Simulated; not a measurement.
The cost of calculations on AlSiNH7O2Cl

AlSiNH7O2Cl has 13 atoms, and is taken here as neutral and with spin multiplicity 1. A geometry optimisation at the B3LYP-D4/def2-SVP level (131 basis functions) finished in 43 s, on 4 threads of an Arm Neoverse V2. Every run below took under a minute.

Neighbour distances at the start include: Al–Cl 2.20 Å, Si–O 1.65 Å, Al–O 1.69 Å, Al–N 1.76 Å. No bond of normal length joins AlSiNH5OCl and H2O, which come within 2.57 Å. Geometry optimisation, computed with an electronic-structure code. Settings: def2-SVP (131 functions). B3LYP-D4 took 43 s on 4 threads of an Arm Neoverse V2. Result: energy −1201.37287 hartree, dipole 3.79 D.

Neighbour distances at the start include: Al–Cl 2.11 Å, Si–O 1.67 Å, Al–O 1.70 Å, Al–N 1.87 Å. No bond of normal length joins AlSiNH5OCl and H2O, which come within 2.26 Å. Geometry optimisation, computed with an electronic-structure code. Settings: def2-SVP (131 functions). PBE took 47 s on 4 threads of an Arm Neoverse V1. Result: energy −1200.57805 hartree, dipole 3.46 D.

The B3LYP-D4 run was launched with:
    dft run input.yaml --threads 4 --pin off --max-ram 5120MiB --backend cpu --events-out ev --progress --plain --runs-dir out

Times are wall-clock times, each measured once on a shared host, where other jobs can slow it. The times of the program are those of a development build of December 2026. Unless noted, its times include a search for a lower state from other starts. The results hold for the settings shown, and need not be converged.
